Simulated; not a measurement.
Y2Pt3Br3 at 2 levels of theory: results, times and hardware

The system is a crystal of composition Y2Pt3Br3. A run at the r²SCAN level (8 atoms, 8×6×4 k mesh) needed 49 s, on 1 thread of an Intel Xeon Platinum 8488C (Sapphire Rapids). Every run below took under five minutes.

Cell: 8 atoms, space group Pmmm, edges of 3.904, 5.270 and 8.376 Å, angles of 90°, 21.54 Å³ per atom. Single points with forces and stress, computed with an electronic-structure code. Settings: an 8×6×4 k mesh; no spin polarisation. Each one ran with 1 thread of an Intel Xeon Platinum 8488C (Sapphire Rapids).

Method  Basis        Gap (eV)  Pressure (GPa)  Largest force (eV/Å)  Wall time  Notes
PBE     PAW, 420 eV  none      0.0             0.001                 2.9 min    also bands on a path, DOS, Bader charges, populations and fields on a grid
r²SCAN  PAW, 500 eV  none      −1.1            0.230                 49 s

No ratio is drawn from the two times, since the runs differ in settings.

The r²SCAN run was launched with:
    dft run input.yaml --threads 1 --pin off --max-ram 2560MiB --backend cpu --events-out ev --progress --plain --runs-dir out

Times are wall-clock times, each measured once on a shared host, where other jobs can slow it. The times of the program are those of a development build of December 2026. The results hold for the settings shown, and need not be converged.
